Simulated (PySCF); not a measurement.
Timings for CH5F3Si2: PBE, CCSD(T) and more

CH5F3Si2 has 11 atoms, and is taken here as neutral and with spin multiplicity 1. A run at the CCSD(T)/def2-TZVP level (228 basis functions) finished in 11 min in PySCF, on 2 threads of an AMD EPYC 9R45 (Zen 5).

Neighbour distances: Si–F 1.58 Å, Si–C 1.82 to 1.88 Å, Si–H 1.48 to 1.49 Å, C–H 1.10 Å. Single points, computed with PySCF 2.14.0. Settings: density fitting. Hardware for each run: 2 threads of an AMD EPYC 9R45 (Zen 5).

Method     Basis                       Energy (hartree)  Correlation energy (hartree)  HOMO–LUMO gap (eV)  Dipole (D)  Wall time  Notes
PBE-D4     def2-TZVPP (278 functions)  −919.38774        –                             7.63                2.20        12 s
SVWN5      def2-TZVPP (278 functions)  −915.43868        –                             7.48                2.31        8.4 s
r²SCAN-D4  def2-TZVPP (278 functions)  −919.83650        –                             8.47                2.24        19 s
B3LYP-D4   def2-TZVPP (278 functions)  −920.09029        –                             9.35                2.30        7.8 s
PBE0-D4    def2-TZVPP (278 functions)  −919.45577        –                             9.82                2.32        8.1 s
ωB97M-V    def2-TZVPP (278 functions)  −919.89676        –                             13.58               2.28        55 s
PBE-QIDH   def2-TZVPP (278 functions)  −919.24807        –                             –                   –           8.4 s      14 frozen orbitals
MP2        def2-TZVPP (278 functions)  −918.53759        −1.15949                      –                   –           2.4 s      14 frozen orbitals
CCSD(T)    def2-TZVP (228 functions)   −918.59386        −1.21749                      –                   –           11 min     14 frozen orbitals

At the same numerical settings on the same kind of machine, r²SCAN-D4/def2-TZVPP took about 1.6 times as long as PBE-D4/def2-TZVPP, ωB97M-V/def2-TZVPP about 4.7 times and PBE-QIDH/def2-TZVPP about 0.72 times. A ratio under one can come from fewer iterations or a quieter host. No ratio to PBE-D4/def2-TZVPP is drawn for MP2/def2-TZVPP or CCSD(T)/def2-TZVP, because of different settings or a very short run.

The CCSD(T)/def2-TZVP run was launched with:
    python input.py

Each time is the wall time of a single run on a shared host, where other jobs can slow it. The results hold for the settings shown, and need not be converged.
